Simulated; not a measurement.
What PBE and CCSD(T) cost for C6H18LaN3

C6H18LaN3 has 28 atoms, and is taken here as neutral and with spin multiplicity 1. A run at the CCSD(T)/def2-TZVP level (427 basis functions) needed 75 s, on one NVIDIA H100 GPU and 2 threads of an AMD EPYC 7R13 (Zen 3), building on an earlier run. Every run below took under five minutes.

Neighbour distances: La–N 2.33 Å, La–C 3.25 to 3.45 Å, C–N 1.44 to 1.45 Å, C–H 1.11 to 1.12 Å. Single points, computed with an electronic-structure code. Settings: core potential. Hardware for each run: one NVIDIA H100 GPU and 2 threads of an AMD EPYC 7R13 (Zen 3).

Method     Basis                      Energy (hartree)  Correlation energy (hartree)  HOMO–LUMO gap (eV)  Dipole (D)  Wall time  Notes
PBE-D4     def2-TZVP (427 functions)  −435.00236        –                             2.26                2.54        3.7 s      no search from other starts; density fitting; started from an earlier run; also forces
r²SCAN-D4  def2-TZVP (427 functions)  −435.27006        –                             2.80                2.70        4.6 s      no search from other starts; density fitting; started from an earlier run; also forces
B3LYP-D4   def2-TZVP (427 functions)  −435.56310        –                             3.54                –           3.2 s      no search from other starts; density fitting; started from an earlier run
PBE0-D4    def2-SVPD (359 functions)  −434.61175        –                             –                   2.74        4.0 s      also forces
PBE-QIDH   def2-TZVP (427 functions)  −434.85433        –                             –                   –           4.4 s      9 frozen orbitals; no search from other starts; density fitting; started from an earlier run
RPA@PBE    def2-TZVP (427 functions)  −435.30343        −3.08233                      –                   –           5.5 s      9 frozen orbitals; no search from other starts; started from an earlier run
CCSD(T)    def2-TZVP (427 functions)  −434.40807        −2.06909                      –                   –           75 s       9 frozen orbitals; no search from other starts; started from an earlier run

No ratio to PBE-D4/def2-TZVP is drawn for the higher levels, because of different settings or a start from an earlier run.

The CCSD(T)/def2-TZVP run was launched with:
    dft run in.yaml --threads 2 --pin off --events-out ev --progress --plain --max-ram 22528MiB --backend cuda --devices 0, --max-vram 18GiB

Times are wall-clock times, each measured once on a shared host, where other jobs can slow it. Other jobs may have used the GPU too. The program was a development build of December 2026, and later builds may differ in speed. Unless noted, its times include a search for a lower state from other starts. Results belong to these settings; their convergence is not shown here.
